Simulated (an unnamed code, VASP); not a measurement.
# Timings for Ga32AlO48: PBE, HSE06 and more

The system is a supercell of composition Ga32AlO48 with a charge of +1 per cell. A run at the HSE06 level (81 atoms, 1×1×1 k mesh) finished in 2.4 min in the unnamed code, on 8 threads of an Arm Neoverse V1, building on an earlier run.

Cell: 81 atoms, edges of 10.798 Å, angles of 55.9°, 9.94 Å³ per atom. Single points with forces, run with the unnamed code. Settings: a 1×1×1 k mesh; no spin polarisation. Each run used 8 threads of an Arm Neoverse V1.
- PBE (plane waves to 420 eV with PAW (an earlier set); started from an earlier run): 4.3 s; gap 2.94 eV, largest force 0.004 eV/Å
- r²SCAN (plane waves to 500 eV with PAW (an earlier set)): 17 s; gap 2.97 eV, largest force 0.159 eV/Å
- HSE06 (plane waves to 420 eV with PAW (an earlier set); started from an earlier run; also populations and analysis of states): 2.4 min; gap 3.25 eV, largest force 0.190 eV/Å

No ratio to PBE is drawn for r²SCAN or HSE06, since the runs differ in settings. From PBE to HSE06 the gap goes from 2.94 to 3.25 eV. At one k point in this cell, the results of HSE06 may be off.

The cell is the same as above. Single point with forces and stress, run with VASP 6.6.1. Settings: plane waves to 580 eV with PAW (Al, Ga_d, O); a 1×1×1 k mesh; no spin polarisation. r²SCAN result: largest force 0.151 eV/Å.

The HSE06 run was launched with `dft run input.yaml --threads 8 --pin off --max-ram 19783MiB --backend cpu --events-out ev --progress --plain --runs-dir out`.

Each time is the wall time of a single run on a shared host, where other jobs can slow it. The unnamed code was a development build of December 2026, and later builds may differ in speed. Gaps lie between the cell's highest filled and lowest empty level on the k mesh. The 1×1×1 mesh is coarse, and a denser one would cost more. The results hold for the settings shown, and need not be converged.
